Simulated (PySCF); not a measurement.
What B3LYP and HSE06 cost for C2H4BCl2

C2H4BCl2 (SMILES [CH2]CB(Cl)Cl) has 9 atoms, and is taken here as neutral and with spin multiplicity 2. A run at the HSE06/6-31+G* level (106 basis functions) needed 20 s in PySCF, on 1 thread of an Arm Neoverse N1. Every run below took under a minute.

Neighbour distances: B–Cl 1.75 to 1.76 Å, C–C 1.48 Å, B–C 1.57 Å, C–H 1.09 to 1.11 Å. Single points, run with PySCF 2.14.0 (with in-house routines). Settings: unrestricted; density fitting. Each run used 1 thread of an Arm Neoverse N1.

Method        Basis                      Energy (hartree)  Dipole (D)  Wall time
B3LYP-D3(BJ)  def2-SVP (98 functions)    −1023.57887       0.89        7.0 s
HSE06         6-31+G* (106 functions)    −1023.47217       1.21        20 s
M06-2X        def2-TZVP (191 functions)  −1023.87979       1.14        55 s

No ratio to B3LYP-D3(BJ)/def2-SVP is drawn for HSE06/6-31+G* or M06-2X/def2-TZVP, since the runs differ in settings.

Times are wall-clock times, each measured once on a host shared with other jobs, which makes it rough. Results belong to these settings; their convergence is not shown here.
